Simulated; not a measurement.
BGeSiH4 at 2 levels of theory: results, times and hardware

BGeSiH4 (SMILES [BH3-][Si+]=[GeH]) has 7 atoms, and is taken here as neutral and with spin multiplicity 2. A run at the r²SCAN-D4/def2-SVP level (84 basis functions) needed 3.3 s, on 1 thread of an Intel Xeon Platinum 8375C (Ice Lake). Every run below took under ten seconds.

Neighbour distances: Ge–Si 2.35 Å, B–Si 1.97 Å, Ge–H 1.63 Å, B–H 1.20 Å. Single points, computed with an electronic-structure code. Settings: unrestricted. Each run used 1 thread of an Intel Xeon Platinum 8375C (Ice Lake).

Method     Basis                    Energy (hartree)  Wall time  Notes
r²SCAN-D4  def2-SVP (84 functions)  −2393.21562       3.3 s      no search from other starts
HF         STO-3G (36 functions)    −2363.89769       1.1 s

No ratio is drawn from the two times, since the runs differ in settings.

The r²SCAN-D4/def2-SVP run was launched with:
    dft run input.yaml --threads 1 --pin off --max-ram 2610MiB --events-out events.jsonl --progress --plain --runs-dir runs

Times are wall-clock times, each measured once on a host shared with other jobs, which makes it rough. The program was a development build of December 2026, and later builds may differ in speed. Unless noted, its times include a search for a lower state from other starts. Results belong to these settings; their convergence is not shown here.
